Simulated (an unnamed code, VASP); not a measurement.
# The cost of calculations on Na2Cl

The system is a crystal of composition Na2Cl. A relaxation of cell and atoms at the r²SCAN level (6 atoms, 7×7×2 k mesh) finished in 43 min in VASP, with 1 MPI rank on an AMD EPYC (Zen 5).

Starting cell: 6 atoms, space group P4/mmm, edges of 3.556, 3.556 and 12.593 Å, angles of 90°, 26.54 Å³ per atom. Relaxation of cell and atoms, run with VASP 6.6.1. Settings: plane waves to 600 eV with PAW (Cl, Na_pv); a 7×7×2 k mesh; no spin polarisation. r²SCAN took 43 min with 1 MPI rank on an AMD EPYC (Zen 5). Result: relaxed volume 26.16 Å³/atom, no gap.

The time of r²SCAN includes a first step with PBE, which took 50 s.

The starting cell is the same as at the start above. Relaxation of cell and atoms, computed with the unnamed code. Settings: plane waves to 420 eV with PAW; a 10×10×4 k mesh; no spin polarisation; PBE. Result: relaxed volume 27.16 Å³/atom, no gap.

Each step of the r²SCAN run was launched with `mpirun -np 1 vasp_std > vasp.out`.

Times are wall-clock times, each measured once on a shared host, where other jobs can slow it. Results belong to these settings; their convergence is not shown here.
